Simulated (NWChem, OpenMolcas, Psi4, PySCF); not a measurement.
CH5FSi: results and run times by method

CH5FSi has 8 atoms, and is taken here with a charge of −1 and with spin multiplicity 2. A run at the CCSD/6-311+G** level (104 basis functions) needed 2.6 min in Psi4, on 1 thread of an AMD EPYC 7R43 (Zen 3).

Neighbour distances: Si–F 1.60 Å, Si–C 1.85 Å, Si–H 1.48 Å, C–H 1.09 Å. Single points, computed with Psi4 1.11. Settings: 6-311+G** (104 functions); unrestricted.

Method   Energy (hartree)  Correlation energy (hartree)  Wall time  Hardware                                               Notes
PBE      −430.21604        –                             46 s       1 thread, Intel Xeon Platinum 8488C (Sapphire Rapids)  also forces
M06-L    −430.48839        –                             67 s       1 thread, Intel Xeon 6975P-C (Granite Rapids)          also forces
HF       −429.20969        –                             5.1 s      1 thread, AMD EPYC 9R45 (Zen 5)                        also forces
HSE06    −430.28073        –                             91 s       1 thread, AMD EPYC 7B13 (Zen 3)                        also forces
PBE0     −430.25179        –                             32 s       1 thread, Intel Xeon 6975P-C (Granite Rapids)
ωB97M-V  −430.42343        –                             5.7 min    1 thread, Intel Xeon 6975P-C (Granite Rapids)
B2PLYP   −430.27704        –                             32 s       1 thread, Intel Xeon 6975P-C (Granite Rapids)          7 frozen orbitals; density fitting for correlation
MP2      −429.68545        −0.47576                      6.0 s      1 thread, AMD EPYC 9R45 (Zen 5)                        7 frozen orbitals
MP3      −429.70919        −0.49950                      44 s       1 thread, Intel Xeon Platinum 8259CL (Cascade Lake)    7 frozen orbitals
CCSD     −429.71908        −0.50939                      2.6 min    1 thread, AMD EPYC 7R43 (Zen 3)                        7 frozen orbitals

No ratio to PBE is drawn for the higher levels, since the runs differ in hardware or settings. The highest filled level lies above zero in at least one run, where the extra charge is then held only by the finite basis. MP2 gives 93 % of the correlation energy of CCSD.

The geometry is the same as above. Single points, computed with PySCF 2.14.0. Settings: 6-311+G** (104 functions); unrestricted. Hardware for each run: 1 thread of an Arm Neoverse V1.

Method  Energy (hartree)  Notes
PBE     −430.21604
r²SCAN  −430.42722
PBE0    −430.25179
B2PLYP  −430.26443        7 frozen orbitals

The highest filled level lies above zero in at least one run, where the extra charge is then held only by the finite basis.

The geometry is the same as above. Single points, run with OpenMolcas 26.06. Settings: 6-311+G** (104 functions); unrestricted. Each one ran with 1 thread of an Intel Xeon Platinum 8488C (Sapphire Rapids).

Method  Energy (hartree)
PBE     −430.21604
r²SCAN  −430.42722
HF      −429.20969
PBE0    −430.25179

The highest filled level lies above zero in at least one run, where the extra charge is then held only by the finite basis.

The geometry is the same as above. Single points, run with NWChem 7.3.0. Settings: 6-311+G** (104 functions); unrestricted.

Method  Energy (hartree)  Correlation energy (hartree)  Hardware                                              Notes
r²SCAN  −430.42721        –                             1 thread, Intel Xeon Platinum 8559C (Emerald Rapids)
HF      −429.20969        –                             1 thread, AMD EPYC 9R45 (Zen 5)
B3LYP   −430.55519        –                             1 thread, Intel Xeon Platinum 8375C (Ice Lake)
B2PLYP  −430.27705        –                             1 thread, Intel Xeon Platinum 8375C (Ice Lake)        7 frozen orbitals
MP2     −429.68545        −0.47576                      1 thread, Intel Xeon 6975P-C (Granite Rapids)         7 frozen orbitals

The highest filled level lies above zero in at least one run, where the extra charge is then held only by the finite basis.

The CCSD run was launched with:
    python run.py

Each time is the wall time of a single run on a shared host, where other jobs can slow it. The results hold for the settings shown, and need not be converged.
